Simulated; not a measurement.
# How long does CCSD(T) take for C3H11AlOS?

C3H11AlOS (SMILES CC[SH+][AlH-]([CH3])[OH]) has 17 atoms, and is taken here as neutral and with spin multiplicity 1. A run at the CCSD(T)/def2-SVP level (147 basis functions) finished in 40 s, on 2 threads of an Arm Neoverse V2. Every run below took under a minute.

Neighbour distances include: Al–S 2.56 Å, C–S 1.83 Å, Al–O 1.75 Å, Al–C 1.96 Å. Single points, computed with an electronic-structure code. Each run used 2 threads of an Arm Neoverse V2.

| Method | Basis | Energy (hartree) | Correlation energy (hartree) | HOMO–LUMO gap (eV) | Dipole (D) | Wall time | Notes |
| --- | --- | --- | --- | --- | --- | --- | --- |
| PBE0 | def2-SVPD (222 functions) | −836.04458 | – | 6.82 | 3.54 | 12 s | also forces |
| MP2 | def2-TZVPP (362 functions) | −835.54763 | −1.05797 | – | – | 14 s | 14 frozen orbitals |
| CCSD(T) | def2-SVP (147 functions) | −834.98130 | −0.94257 | – | – | 40 s | 14 frozen orbitals |

No ratio to PBE0/def2-SVPD is drawn for MP2/def2-TZVPP or CCSD(T)/def2-SVP, since the runs differ in settings.

Another geometry was used too. Neighbour distances include: Al–S 2.58 Å, C–S 1.83 Å, Al–O 1.65 Å, Al–C 2.01 Å. Single point, run with an electronic-structure code. Settings: def2-SVP (147 functions); no search from other starts. r²SCAN-D4 took 3.6 s on 2 threads of an Arm Neoverse V2. Result: energy −836.32610 hartree, HOMO–LUMO gap 5.24 eV.

The CCSD(T)/def2-SVP run was launched with `dft run input.yaml --threads 2 --pin off --max-ram 6090MiB --events-out events.jsonl --progress --plain --runs-dir runs`.

Times are wall-clock times, each measured once on a host shared with other jobs, which makes it rough. The times of the program are those of a development build of December 2026. Unless noted, its times include a search for a lower state from other starts. The results hold for the settings shown, and need not be converged.
